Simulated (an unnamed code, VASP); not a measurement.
# The cost of calculations on ZrSi23O47

The system is a supercell of composition ZrSi23O47 with a charge of +2 per cell. A run at the HSE06 level (71 atoms, 1×1×1 k mesh) finished in 13 min in VASP, on one NVIDIA H100 GPU and 4 MPI ranks on an AMD EPYC 7R13 (Zen 3).

Cell: 71 atoms, edges of 10.042, 10.042 and 11.019 Å, angles of 90°, 90° and 120°, 13.55 Å³ per atom. Single points with forces and stress, run with VASP 6.6.1. Settings: a 1×1×1 k mesh; no spin polarisation.
- PBE (plane waves to 520 eV with PAW (O, Si, Zr_sv)): 7.3 min with 1 MPI rank on an Intel Xeon; largest force 0.140 eV/Å
- r²SCAN (plane waves to 580 eV with PAW (O, Si, Zr_sv)): 2.8 min on one NVIDIA H100 GPU and 1 MPI rank on an AMD EPYC 7R13 (Zen 3); largest force 0.424 eV/Å
- HSE06 (plane waves to 520 eV with PAW (O, Si, Zr_sv); PRECFOCK = Fast): 13 min on one NVIDIA H100 GPU and 4 MPI ranks on an AMD EPYC 7R13 (Zen 3); largest force 0.572 eV/Å

No ratio to PBE is drawn for r²SCAN or HSE06, since the runs differ in hardware and settings. The times of r²SCAN and HSE06 include a first step with PBE, which took 52 s and 3.9 min. A busy host probably lengthened the run of HSE06.

The cell is the same as above. Single points with forces, run with the unnamed code. Settings: no spin polarisation. Hardware for each run: 8 threads of an Arm Neoverse V2.
- PBE (plane waves to 420 eV with PAW (an earlier set); 1×1×1 shifted mesh): gap 3.08 eV, largest force 0.048 eV/Å
- r²SCAN (plane waves to 500 eV with PAW (an earlier set); 1×1×1 mesh): gap 3.47 eV, largest force 0.447 eV/Å
- HSE06 (plane waves to 420 eV with PAW (an earlier set); 1×1×1 mesh): gap 4.54 eV, largest force 0.580 eV/Å

No ratio to PBE is drawn for r²SCAN or HSE06, since the runs differ in settings.

Each step of the HSE06 (VASP) run was launched with `mpirun -np 4 vasp_gam > vasp.out`.

Times are wall-clock times, each measured once on a host shared with other jobs, which makes it rough. Other jobs may have used the GPU too. Gaps lie between the cell's highest filled and lowest empty level on the k mesh. The 1×1×1 mesh is coarse, and a denser one would cost more. Results belong to these settings; their convergence is not shown here.
